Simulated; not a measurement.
How long does HSE06 take for Zr33O63?

The system is a supercell of composition Zr33O63 with a charge of −2 per cell. A run at the HSE06 level (96 atoms, 1×1×1 shifted k mesh) needed 59 s, on one NVIDIA GB300 GPU and 8 threads of an Arm Neoverse V2. Every run below took under five minutes.

Cell: 96 atoms, edges of 10.256, 10.423 and 10.590 Å, angles of 90°, 99.6° and 90°, 11.63 Å³ per atom. Single point with forces, populations and analysis of states, computed with an electronic-structure code. Settings: plane waves to 420 eV with PAW; a 1×1×1 shifted k mesh; no spin polarisation; symmetry off. HSE06 took 59 s on one NVIDIA GB300 GPU and 8 threads of an Arm Neoverse V2. Result: gap 0.44 eV, largest force 0.568 eV/Å.

At one k point in this cell, the results of HSE06 may be off. The forces show that the atoms are well away from equilibrium.

Starting cell: 96 atoms, edges of 10.256, 10.423 and 10.590 Å, angles of 90°, 99.6° and 90°, 11.63 Å³ per atom. Its atoms' positions may differ from those above. Relaxation of the atoms, computed with an electronic-structure code. Further output: populations. Settings: plane waves to 420 eV with PAW; a 1×1×1 shifted k mesh; no spin polarisation; symmetry off. PBEsol took 26 s on one NVIDIA GB300 GPU and 8 threads of an Arm Neoverse V2. Result: gap 0.21 eV.

The HSE06 run was launched with:
    dft run in.yaml --threads 8 --pin off --max-ram 118750MiB --runs-dir r --events-out ev --progress --plain --backend cuda --devices 0,

Times are wall-clock times, each measured once on a host shared with other jobs, which makes it rough. Other jobs may have used the GPU too. The times of the program are those of a development build of December 2026. Gaps lie between the cell's highest filled and lowest empty level on the k mesh. Results belong to these settings; their convergence is not shown here.
